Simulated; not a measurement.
# Timings for C2H9AlOSi: PBE, B3LYP and more

C2H9AlOSi (SMILES O[CH]([AlH2])C[SiH3]) has 14 atoms, and is taken here as neutral and with spin multiplicity 1. A geometry optimisation at the B3LYP/6-31G* level (101 basis functions) took 75 s, on 2 threads of an Arm Neoverse V2.

Neighbour distances at the start include: Si–C 1.88 Å, Al–C 2.00 Å, C–O 1.35 Å, C–C 1.53 Å. Geometry optimisations, computed with an electronic-structure code.
- PBE-D4 (def2-SVP, 123 functions): 49 s on 4 threads of an Arm Neoverse V1; energy −687.97318 hartree, dipole 2.28 D
- revPBE (cc-pVDZ, 123 functions): 82 s on 2 threads of an Arm Neoverse V1; energy −688.57164 hartree, dipole 1.92 D
- B3LYP (6-31G*, 101 functions): 75 s on 2 threads of an Arm Neoverse V2; energy −688.74578 hartree, dipole 2.19 D

No ratio to PBE-D4/def2-SVP is drawn for B3LYP/6-31G*, since the runs differ in hardware and settings.

The B3LYP/6-31G* run was launched with `dft run input.yaml --threads 2 --pin off --max-ram 3072MiB --backend cpu --events-out ev --progress --plain --runs-dir out`.

Each time is the wall time of a single run on a host shared with other jobs, which makes it rough. The program was a development build of December 2026, and later builds may differ in speed. Unless noted, its times include a search for a lower state from other starts. Results belong to these settings; their convergence is not shown here.
